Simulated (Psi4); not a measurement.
C3H4O2 at 12 levels of theory: results, times and hardware

C3H4O2 (SMILES CC(=O)C=O) has 9 atoms, and is taken here as neutral and with spin multiplicity 3, which need not be its ground state. A run at the CCSD(T)/6-31G* level (78 basis functions) took 2.0 min in Psi4, on 1 thread of an Intel Xeon Platinum 8488C (Sapphire Rapids).

Neighbour distances: C–O 1.20 Å, C–C 1.49 to 1.53 Å, C–H 1.09 to 1.11 Å. Single points, computed with Psi4 1.11. Settings: 6-31G* (78 functions); unrestricted.

Method     Energy (hartree)  Correlation energy (hartree)  Dipole (D)  Wall time  Hardware                                               Notes
PBE        −266.76761        –                             0.95        26 s       1 thread, AMD EPYC 9R45 (Zen 5)                        also forces
SVWN5      −264.91600        –                             0.99        19 s       1 thread, AMD EPYC 9R45 (Zen 5)                        also forces
TPSS       −267.11162        –                             0.95        70 s       1 thread, AMD EPYC 9R45 (Zen 5)                        also forces
r²SCAN     −266.92735        –                             0.99        63 s       1 thread, AMD EPYC 9R45 (Zen 5)
HF         −265.52479        –                             1.12        5.1 s      1 thread, Intel Xeon 6975P-C (Granite Rapids)          also forces
CAM-B3LYP  −266.93493        –                             0.95        38 s       1 thread, AMD EPYC 9R45 (Zen 5)                        also forces
HSE06      −266.78711        –                             0.96        54 s       1 thread, Intel Xeon 6975P-C (Granite Rapids)          also forces
PBE0       −266.76334        –                             0.96        30 s       1 thread, AMD EPYC 9R45 (Zen 5)                        also forces
B2PLYP     −266.79003        –                             –           27 s       1 thread, Intel Xeon 6975P-C (Granite Rapids)          5 frozen orbitals; density fitting for correlation
MP2        −266.25375        −0.72897                      –           5.1 s      1 thread, Intel Xeon 6975P-C (Granite Rapids)          5 frozen orbitals
MP3        −266.26362        −0.73883                      –           11 s       1 thread, Intel Xeon Platinum 8488C (Sapphire Rapids)  5 frozen orbitals
CCSD(T)    −266.30895        −0.78416                      –           2.0 min    1 thread, Intel Xeon Platinum 8488C (Sapphire Rapids)  5 frozen orbitals

At the same numerical settings on the same kind of machine, TPSS took about 2.6 times as long as PBE, and PBE0 about 1.1 times. No ratio to PBE is drawn for some of the others, since the runs differ in hardware or settings. MP2 gives 93 % of the correlation energy of CCSD(T).

The CCSD(T) run was launched with:
    psi4 c3h4o2.dat c3h4o2.out -n 1

Times are wall-clock times, each measured once on a host shared with other jobs, which makes it rough. Results belong to these settings; their convergence is not shown here.
